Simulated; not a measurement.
# How long does CCSD(T) take for C2H5F3NNb?

C2H5F3NNb has 12 atoms, and is taken here with a charge of +1 and with spin multiplicity 2. A run at the CCSD(T)/def2-SVP level (140 basis functions) took 3.4 min, on 4 threads of an Arm Neoverse V2, building on an earlier run.

Neighbour distances include: Nb–F 1.89 Å, Nb–N 1.75 Å, C–N 1.43 Å, C–C 1.53 Å. Single points, computed with an electronic-structure code. Settings: unrestricted; no search from other starts; core potential. Each run used 4 threads of an Arm Neoverse V2.

| Method | Basis | Energy (hartree) | Correlation energy (hartree) | Wall time | Notes |
| --- | --- | --- | --- | --- | --- |
| PBE-D4 | def2-TZVP (256 functions) | −490.15395 | – | 11 s | started from an earlier run |
| r²SCAN-D4 | def2-TZVP (256 functions) | −490.40098 | – | 24 s | started from an earlier run |
| PBE0-D4 | def2-TZVP (256 functions) | −490.09512 | – | 19 s |  |
| CCSD(T) | def2-SVP (140 functions) | −488.67002 | −1.37549 | 3.4 min | 6 frozen orbitals; started from an earlier run |

No ratio to PBE-D4/def2-TZVP is drawn for r²SCAN-D4/def2-TZVP, PBE0-D4/def2-TZVP or CCSD(T)/def2-SVP, because of different settings or a start from an earlier run.

The CCSD(T)/def2-SVP run was launched with `dft run in.yaml --threads 4 --pin off --events-out ev --progress --plain --max-ram 8704MiB`.

Times are wall-clock times, each measured once on a host shared with other jobs, which makes it rough. The program was a development build of December 2026, and later builds may differ in speed. The results hold for the settings shown, and need not be converged.
